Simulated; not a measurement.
# C2H3FN2S at 11 levels of theory: results, times and hardware

C2H3FN2S (SMILES N=CN=C(F)S) has 9 atoms, and is taken here as neutral and with spin multiplicity 1. A run at the CCSD(T)/def2-TZVPP level (239 basis functions) finished in 2.9 min, on 4 threads of an Arm Neoverse V1.

Neighbour distances include: C–S 1.74 Å, C–F 1.34 Å, C–N 1.25 to 1.40 Å, S–H 1.34 Å. Single points, computed with an electronic-structure code. Hardware for each run: 4 threads of an Arm Neoverse V1.

| Method | Basis | Energy (hartree) | Correlation energy (hartree) | HOMO–LUMO gap (eV) | Dipole (D) | Wall time | Notes |
| --- | --- | --- | --- | --- | --- | --- | --- |
| LDA | def2-TZVPP (239 functions) | −682.07504 | – | 3.86 | – | 1.2 s |  |
| BLYP-D4 | def2-TZVPP (239 functions) | −685.61475 | – | 4.06 | – | 1.9 s |  |
| B97M-V | def2-TZVPP (239 functions) | −685.50317 | – | 4.75 | – | 8.0 s |  |
| r²SCAN-D4 | def2-TZVPP (239 functions) | −685.48779 | – | 4.54 | 3.05 | 4.7 s | also forces |
| CAM-B3LYP-D4 | def2-TZVPP (239 functions) | −685.56014 | – | 8.68 | – | 3.3 s |  |
| HSE06-D4 | def2-TZVPP (239 functions) | −685.18991 | – | 5.52 | – | 3.1 s |  |
| PBE0-D4 | def2-TZVPP (239 functions) | −685.21078 | – | 6.29 | – | 2.9 s |  |
| B2PLYP | def2-TZVPP (239 functions) | −685.32696 | – | – | – | 5.5 s | 10 frozen orbitals |
| MP2 | def2-QZVPP (445 functions) | −684.68355 | −1.21623 | – | – | 29 s | 10 frozen orbitals |
| RPA@PBE | def2-TZVPP (239 functions) | −685.13452 | −1.76697 | – | – | 6.0 s | 10 frozen orbitals |
| CCSD(T) | def2-TZVPP (239 functions) | −684.65231 | −1.20847 | – | – | 2.9 min | 10 frozen orbitals |

On like hardware and at like settings, B2PLYP/def2-TZVPP took about 4.6 times as long as LDA/def2-TZVPP, RPA@PBE/def2-TZVPP about 5.0 times and CCSD(T)/def2-TZVPP about 140 times. No ratio to LDA/def2-TZVPP is drawn for r²SCAN-D4/def2-TZVPP or MP2/def2-QZVPP, since the runs differ in settings.

The CCSD(T)/def2-TZVPP run was launched with `dft run in.yaml --threads 4 --pin off --events-out ev --progress --plain --max-ram 10444MiB`.

Times are wall-clock times, each measured once on a shared host, where other jobs can slow it. The program was a development build of December 2026, and later builds may differ in speed. Unless noted, its times include a search for a lower state from other starts. Results belong to these settings; their convergence is not shown here.
